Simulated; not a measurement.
# What HF and r²SCAN cost for Si3H4Cl2

Si3H4Cl2 (SMILES [SiH][Si]([SiH3])(Cl)Cl) has 9 atoms, and is taken here as neutral and with spin multiplicity 1. A run at the r²SCAN-D4/def2-SVP level (110 basis functions) needed 1.0 s, on 2 threads of an Intel Xeon 6975P-C (Granite Rapids).

Neighbour distances: Si–Cl 2.11 to 2.13 Å, Si–Si 2.30 to 2.37 Å, Si–H 1.47 to 1.50 Å. Single points, computed with an electronic-structure code. Each one ran with 2 threads of an Intel Xeon 6975P-C (Granite Rapids).
- r²SCAN-D4 (def2-SVP, 110 functions; no search from other starts): 1.0 s; energy −1790.60665 hartree, HOMO–LUMO gap 1.83 eV
- HF (STO-3G, 49 functions): 0.16 s; energy −1768.36255 hartree

No ratio is drawn from the two times, since the runs differ in settings.

The r²SCAN-D4/def2-SVP run was launched with `dft run input.yaml --threads 2 --pin off --max-ram 4350MiB --events-out events.jsonl --progress --plain --runs-dir runs`.

Times are wall-clock times, each measured once on a shared host, where other jobs can slow it. The program was a development build of December 2026, and later builds may differ in speed. Unless noted, its times include a search for a lower state from other starts. The results hold for the settings shown, and need not be converged.
